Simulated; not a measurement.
# CHAlS2 at 2 levels of theory: results, times and hardware

CHAlS2 (SMILES C#[S][Al+][S-]) has 5 atoms, and is taken here as neutral and with spin multiplicity 1. A run at the r²SCAN-D4/def2-SVP level (73 basis functions) took 3.6 s, on 1 thread of an Intel Xeon at 2.5 GHz (Skylake/Cascade Lake). Every run below took under ten seconds.

Neighbour distances: Al–S 2.06 to 2.29 Å, C–S 1.66 Å, C–H 1.10 Å. Single points, run with an electronic-structure code. Each run used 1 thread of an Intel Xeon at 2.5 GHz (Skylake/Cascade Lake).

| Method | Basis | Energy (hartree) | Wall time | Notes |
| --- | --- | --- | --- | --- |
| r²SCAN-D4 | def2-SVP (73 functions) | −1076.99988 | 3.6 s | no search from other starts |
| HF | STO-3G (33 functions) | −1063.20626 | 0.82 s |  |

No cost ratio is given, since the runs differ in settings.

The r²SCAN-D4/def2-SVP run was launched with `dft run input.yaml --threads 1 --pin off --max-ram 2610MiB --events-out events.jsonl --progress --plain --runs-dir runs`.

Each time is the wall time of a single run on a host shared with other jobs, which makes it rough. The program was a development build of December 2026, and later builds may differ in speed. Unless noted, its times include a search for a lower state from other starts. The results hold for the settings shown, and need not be converged.
